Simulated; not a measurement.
# How long does MP2 take for C8H20N4Zr?

C8H20N4Zr has 33 atoms, and is taken here as neutral and with spin multiplicity 1. A run at the MP2/def2-SVP level (299 basis functions) finished in 15 s, on 4 threads of an Arm Neoverse V2, building on an earlier run. Every run below took under a minute.

Neighbour distances: Zr–N 2.25 to 2.31 Å, Zr–C 2.24 to 2.66 Å, C–N 1.32 to 1.44 Å, C–H 1.10 to 1.12 Å. Single points, computed with an electronic-structure code. Settings: no search from other starts. Each run used 4 threads of an Arm Neoverse V2.

| Method | Basis | Energy (hartree) | Correlation energy (hartree) | HOMO–LUMO gap (eV) | Dipole (D) | Wall time | Notes |
| --- | --- | --- | --- | --- | --- | --- | --- |
| PBE-D4 | def2-SVP (299 functions) | −581.98443 | – | 3.20 | – | 7.0 s | core potential; started from an earlier run |
| r²SCAN-D4 | def2-TZVP (532 functions) | −582.95553 | – | 3.58 | 2.76 | 31 s | core potential; started from an earlier run; also forces |
| HF | STO-3G (107 functions) | −4029.26694 | – | 12.67 | – | 1.8 s |  |
| PBE0-D4 | def2-SVP (299 functions) | −582.01764 | – | 5.33 | – | 14 s | core potential; started from an earlier run |
| MP2 | def2-SVP (299 functions) | −580.64466 | −2.06001 | – | – | 15 s | 12 frozen orbitals; core potential; started from an earlier run |

No ratio to PBE-D4/def2-SVP is drawn for r²SCAN-D4/def2-TZVP, PBE0-D4/def2-SVP or MP2/def2-SVP, because of different settings or a start from an earlier run.

The MP2/def2-SVP run was launched with `dft run in.yaml --threads 4 --pin off --events-out ev --progress --plain --max-ram 6963MiB`.

Times are wall-clock times, each measured once on a shared host, where other jobs can slow it. The times of the program are those of a development build of December 2026. The results hold for the settings shown, and need not be converged.
